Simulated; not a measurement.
# How long does r²SCAN take for Li2AuSb?

The system is a crystal of composition Li2AuSb. A relaxation of cell and atoms at the r²SCAN level (4 atoms, 12×12×12 k mesh) took 78 s, on 1 thread of an Intel Xeon Platinum 8488C (Sapphire Rapids). Every run below took under five minutes.

Starting cell: 4 atoms, space group F-43m, edges of 4.629 Å, angles of 60°, 17.53 Å³ per atom. Relaxations of cell and atoms, run with an electronic-structure code. Settings: a 12×12×12 k mesh; no spin polarisation.

| Method | Basis | Relaxed volume (Å³/atom) | Gap (eV) | Wall time | Hardware |
| --- | --- | --- | --- | --- | --- |
| PBE | PAW, 420 eV | 18.07 | none | 58 s | 1 thread, AMD EPYC 7R43 (Zen 3) |
| r²SCAN | PAW, 500 eV | 17.60 | none | 78 s | 1 thread, Intel Xeon Platinum 8488C (Sapphire Rapids) |

No cost ratio is given, since the runs differ in hardware and settings.

The r²SCAN run was launched with `dft run input.yaml --threads 1 --pin off --max-ram 2560MiB --backend cpu --events-out ev --progress --plain --runs-dir out`.

Times are wall-clock times, each measured once on a host shared with other jobs, which makes it rough. The program was a development build of December 2026, and later builds may differ in speed. The results hold for the settings shown, and need not be converged.
